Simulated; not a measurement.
# Si2NH2 at 6 levels of theory: results, times and hardware

Si2NH2 has 5 atoms, and is taken here as neutral and with spin multiplicity 2. A run at the CCSD(T)/def2-TZVPP level (143 basis functions) needed 25 s, on 2 threads of an Arm Neoverse V2. Every run below took under a minute.

Neighbour distances: Si–Si 2.44 Å, Si–N 1.64 to 1.70 Å, Si–H 1.48 Å. Single points, computed with an electronic-structure code. Settings: def2-TZVPP (143 functions); unrestricted. Each run used 2 threads of an Arm Neoverse V2.

| Method | Energy (hartree) | Correlation energy (hartree) | Wall time | Notes |
| --- | --- | --- | --- | --- |
| PBE-D4 | −634.56854 | – | 1.9 s |  |
| r²SCAN-D4 | −634.84097 | – | 5.5 s |  |
| B3LYP-D4 | −634.97013 | – | 2.6 s |  |
| PBE0-D4 | −634.61614 | – | 2.5 s |  |
| ωB97M-V | −634.86561 | – | 9.0 s |  |
| CCSD(T) | −633.92042 | −0.45511 | 25 s | 11 frozen orbitals |

No ratio to PBE-D4 is drawn for the higher levels, because of different settings or searches for a lower state.

The CCSD(T) run was launched with `dft run in.yaml --threads 2 --pin off --events-out ev --progress --plain --max-ram 4352MiB`.

Each time is the wall time of a single run on a host shared with other jobs, which makes it rough. The times of the program are those of a development build of December 2026. Unless noted, its times include a search for a lower state from other starts. Results belong to these settings; their convergence is not shown here.
